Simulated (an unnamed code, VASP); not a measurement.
# LiCaBr3: PBEsol and r²SCAN

The system is a crystal of composition LiCaBr3. A relaxation of cell and atoms at the r²SCAN+rVV10 level (10 atoms, 4×4×4 k mesh) needed 1.7 min in the unnamed code, on 4 threads of an Arm Neoverse V1.

Starting cell: 10 atoms, space group R3c, edges of 7.533 Å, angles of 55.3°, 26.94 Å³ per atom. Relaxation of cell and atoms, run with the unnamed code. Settings: plane waves to 500 eV with PAW; a 4×4×4 k mesh; no spin polarisation. r²SCAN+rVV10 took 1.7 min on 4 threads of an Arm Neoverse V1. Result: relaxed volume 27.30 Å³/atom, gap 5.53 eV.

The cell is the same as at the start above. Single point with forces and stress, computed with VASP 6.6.1. Settings: plane waves to 750 eV with PAW (Br, Ca_sv, Li_sv); a 4×4×4 k mesh; no spin polarisation; PBEsol. Result: gap 4.73 eV, pressure 0.1 GPa, largest force 0.009 eV/Å.

The r²SCAN+rVV10 run was launched with `dft run input.yaml --threads 4 --pin off --max-ram 4608MiB --backend cpu --events-out ev --progress --plain --runs-dir out`.

Times are wall-clock times, each measured once on a shared host, where other jobs can slow it. The times of the unnamed code are those of a development build of December 2026. Gaps are read on the k mesh, which can miss the band edges. The results hold for the settings shown, and need not be converged.
